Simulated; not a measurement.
# How long does CCSD(T) take for CH6N2Te?

CH6N2Te (SMILES NC(N)[TeH]) has 10 atoms, and is taken here as neutral and with spin multiplicity 1. A run at the CCSD(T)/def2-TZVPP level (227 basis functions) needed 2.5 min, on 4 threads of an Arm Neoverse V2. Every run below took under five minutes.

Neighbour distances include: C–Te 2.22 Å, C–N 1.43 Å, Te–H 1.66 Å, N–H 1.01 to 1.02 Å. Single points, computed with an electronic-structure code. Settings: core potential. Each one ran with 4 threads of an Arm Neoverse V2.

| Method | Basis | Energy (hartree) | Correlation energy (hartree) | HOMO–LUMO gap (eV) | Dipole (D) | Wall time | Notes |
| --- | --- | --- | --- | --- | --- | --- | --- |
| BLYP-D4 | def2-TZVPP (227 functions) | −419.19764 | – | 3.47 | – | 1.7 s |  |
| revPBE-D4 | def2-TZVPP (227 functions) | −419.31779 | – | 3.57 | – | 1.7 s |  |
| B97M-V | def2-TZVPP (227 functions) | −419.26215 | – | 3.96 | – | 7.5 s |  |
| r²SCAN-D4 | def2-TZVPP (227 functions) | −419.31288 | – | 3.98 | 2.29 | 4.1 s | also forces |
| HSE06-D4 | def2-TZVPP (227 functions) | −419.12455 | – | 4.64 | – | 2.5 s |  |
| LC-ωPBE | def2-TZVPP (227 functions) | −419.23572 | – | 10.07 | – | 2.1 s |  |
| PBE0-D4 | def2-TZVPP (227 functions) | −419.13481 | – | 5.40 | – | 2.2 s |  |
| B2PLYP | def2-TZVPP (227 functions) | −418.98922 | – | – | – | 4.7 s | 7 frozen orbitals |
| MP2 | def2-QZVPP (433 functions) | −418.58738 | −1.27902 | – | – | 17 s | 7 frozen orbitals |
| RPA@PBE | def2-TZVPP (227 functions) | −418.82987 | −1.57740 | – | – | 5.5 s | 7 frozen orbitals |
| CCSD(T) | def2-TZVPP (227 functions) | −418.41402 | −1.11491 | – | – | 2.5 min | 7 frozen orbitals |

At the same numerical settings on the same kind of machine, B2PLYP/def2-TZVPP took about 2.8 times as long as BLYP-D4/def2-TZVPP, RPA@PBE/def2-TZVPP about 3.2 times and CCSD(T)/def2-TZVPP about 89 times. No ratio to BLYP-D4/def2-TZVPP is drawn for r²SCAN-D4/def2-TZVPP or MP2/def2-QZVPP, since the runs differ in settings.

The CCSD(T)/def2-TZVPP run was launched with `dft run in.yaml --threads 4 --pin off --events-out ev --progress --plain --max-ram 10444MiB`.

Each time is the wall time of a single run on a host shared with other jobs, which makes it rough. The times of the program are those of a development build of December 2026. Unless noted, its times include a search for a lower state from other starts. Results belong to these settings; their convergence is not shown here.
